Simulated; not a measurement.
The cost of calculations on AlB2H2F

AlB2H2F has 6 atoms, and is taken here as neutral and with spin multiplicity 1. A run at the CCSD(T)/def2-TZVPP level (163 basis functions) needed 21 s, on 2 threads of an Arm Neoverse V1.

Neighbour distances include: Al–B 1.96 to 2.09 Å, B–F 1.64 Å, B–B 1.51 Å, Al–H 1.59 Å. Single points, computed with an electronic-structure code. Settings: def2-TZVPP (163 functions). Each run used 2 threads of an Arm Neoverse V1.

Method     Energy (hartree)  Correlation energy (hartree)  HOMO–LUMO gap (eV)  Wall time  Notes
PBE-D4     −392.73611        –                             –                   1.6 s
r²SCAN-D4  −392.93807        –                             –                   3.1 s
B3LYP-D4   −393.07176        –                             –                   2.0 s
PBE0-D4    −392.75830        –                             3.50                2.0 s
ωB97M-V    −392.96688        –                             –                   7.0 s
CCSD(T)    −392.31718        −0.59371                      –                   21 s       8 frozen orbitals

With matching settings and hardware, r²SCAN-D4 took about 2.0 times as long as PBE-D4, ωB97M-V about 4.5 times and CCSD(T) about 13 times.

The CCSD(T) run was launched with:
    dft run in.yaml --threads 2 --pin off --events-out ev --progress --plain --max-ram 4352MiB

Times are wall-clock times, each measured once on a shared host, where other jobs can slow it. The times of the program are those of a development build of December 2026. Unless noted, its times include a search for a lower state from other starts. The results hold for the settings shown, and need not be converged.
